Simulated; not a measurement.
# C6H6SSe: results and run times by method

C6H6SSe (SMILES C=Cc1c[se]cc1S) has 14 atoms, and is taken here as neutral and with spin multiplicity 1. A run at the CCSD(T)/def2-SVP level (164 basis functions) took 93 s, on 2 threads of an Intel Xeon at 2.7 GHz. Every run below took under five minutes.

Neighbour distances include: C–Se 1.86 to 1.87 Å, C–S 1.78 Å, C–C 1.34 to 1.47 Å, S–H 1.35 Å. Single points, computed with an electronic-structure code. Each one ran with 2 threads of an Intel Xeon at 2.7 GHz.

| Method | Basis | Energy (hartree) | Correlation energy (hartree) | Wall time | Notes |
| --- | --- | --- | --- | --- | --- |
| MP2 | def2-TZVPP (360 functions) | −3029.52250 | −1.40845 | 29 s | 20 frozen orbitals |
| CCSD(T) | def2-SVP (164 functions) | −3028.68087 | −1.25768 | 93 s | 20 frozen orbitals |

No ratio is drawn from the two times, since the runs differ in settings.

Another geometry was used too. Neighbour distances include: C–Se 1.85 Å, C–S 1.77 Å, C–C 1.33 to 1.46 Å, S–H 1.33 Å. Single point, computed with an electronic-structure code. Settings: def2-SVP (164 functions); no search from other starts. r²SCAN-D4 took 3.9 s on 2 threads of an Intel Xeon at 2.7 GHz. Result: energy −3031.19616 hartree, HOMO–LUMO gap 3.57 eV.

The CCSD(T)/def2-SVP run was launched with `dft run input.yaml --threads 2 --pin off --max-ram 5220MiB --events-out events.jsonl --progress --plain --runs-dir runs`.

Times are wall-clock times, each measured once on a shared host, where other jobs can slow it. The program was a development build of December 2026, and later builds may differ in speed. Unless noted, its times include a search for a lower state from other starts. Results belong to these settings; their convergence is not shown here.
